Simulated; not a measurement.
# How long does HSE06 take for Cs7CoSn8I24?

The system is a supercell of composition Cs7CoSn8I24 with a charge of −1 per cell. A run at the HSE06 level (40 atoms, 1×1×1 shifted k mesh) finished in 77 s, on one NVIDIA GB200 GPU and 8 threads of an Arm Neoverse V2. Every run below took under five minutes.

Cell: 40 atoms, edges of 12.314 Å, angles of 90°, 46.69 Å³ per atom. Single point with forces, populations and analysis of states, run with an electronic-structure code. Settings: plane waves to 420 eV with PAW; a 1×1×1 shifted k mesh; spin-polarised; symmetry off. HSE06 took 77 s on one NVIDIA GB200 GPU and 8 threads of an Arm Neoverse V2. Result: largest force 1.053 eV/Å.

At one k point in this cell, the results of HSE06 may be off. The forces show that the atoms are well away from equilibrium.

Starting cell: 40 atoms, edges of 12.314 Å, angles of 90°, 46.69 Å³ per atom. Its atoms' positions may differ from those above. Relaxation of the atoms, run with an electronic-structure code. Further output: populations. Settings: plane waves to 420 eV with PAW; a 1×1×1 shifted k mesh; spin-polarised; symmetry off. PBEsol took 95 s on one NVIDIA GB200 GPU and 8 threads of an Arm Neoverse V2. Result: gap 0.58 eV, net moment 1.00 μB.

The HSE06 run was launched with `dft run in.yaml --threads 8 --pin off --max-ram 118750MiB --runs-dir r --events-out ev --progress --plain --backend cuda --devices 0, --max-vram 170GiB`.

Times are wall-clock times, each measured once on a host shared with other jobs, which makes it rough. Other jobs may have used the GPU too. The times of the program are those of a development build of December 2026. With spin, its times can include a search for a lower state. Gaps lie between the cell's highest filled and lowest empty level on the k mesh. Results belong to these settings; their convergence is not shown here.
